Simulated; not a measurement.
# How long does r²SCAN take for LiH7S4O16?

The system is a periodic cell of composition LiH7S4O16. A run at the r²SCAN level (28 atoms, 5×4×3 k mesh) needed 5.5 min, on 1 thread of an Arm Neoverse V1. Every run below took under ten minutes.

Cell: 28 atoms, space group P1, edges of 5.068, 7.334 and 8.816 Å, angles of 81.9°, 87.2° and 81°, 11.44 Å³ per atom. Single points with forces, stress, populations and field gradients, run with an electronic-structure code. Settings: a 5×4×3 k mesh; no spin polarisation. Each one ran with 1 thread of an Arm Neoverse V1.
- PBE (plane waves to 420 eV with PAW): 2.9 min; gap 5.79 eV, pressure 1.0 GPa, largest force 0.372 eV/Å
- r²SCAN (plane waves to 500 eV with PAW): 5.5 min; gap 6.45 eV, pressure −3.7 GPa, largest force 0.573 eV/Å

No cost ratio is given, since the runs differ in settings.

The r²SCAN run was launched with `dft run input.yaml --threads 1 --pin off --max-ram 2560MiB --backend cpu --events-out ev --progress --plain --runs-dir out`.

Each time is the wall time of a single run on a host shared with other jobs, which makes it rough. The program was a development build of December 2026, and later builds may differ in speed. Gaps are read on the k mesh, which can miss the band edges. Results belong to these settings; their convergence is not shown here.
